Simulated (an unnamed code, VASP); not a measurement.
# How long does r²SCAN take for BeCAs2?

The system is a crystal of composition BeCAs2. A relaxation of cell and atoms at the r²SCAN+rVV10 level (8 atoms, 8×4×4 k mesh) needed 45 min in VASP, with 1 MPI rank on an AMD EPYC (Zen 5).

Starting cell: 8 atoms, space group Pmc2_1, edges of 3.401, 5.963 and 5.619 Å, angles of 90°, 14.24 Å³ per atom. Relaxation of cell and atoms, computed with VASP 6.6.1. Settings: plane waves to 660 eV with PAW (As, Be, C); an 8×4×4 k mesh; no spin polarisation. r²SCAN+rVV10 took 45 min with 1 MPI rank on an AMD EPYC (Zen 5). Result: relaxed volume 14.38 Å³/atom, no gap.

The time of r²SCAN+rVV10 includes a first relaxation with PBE, which took 7.8 min.

Starting cell: 8 atoms, space group Pmc2_1, edges of 3.276, 5.674 and 5.349 Å, angles of 90°, 12.43 Å³ per atom. Relaxation of cell and atoms, run with the unnamed code. Further output: fields on a grid. Settings: plane waves to 420 eV with PAW; a 6×4×4 k mesh; no spin polarisation; PBEsol. Result: relaxed volume 14.24 Å³/atom, no gap.

Each step of the r²SCAN+rVV10 run was launched with `mpirun -np 1 vasp_std > vasp.out`.

Times are wall-clock times, each measured once on a shared host, where other jobs can slow it. The results hold for the settings shown, and need not be converged.
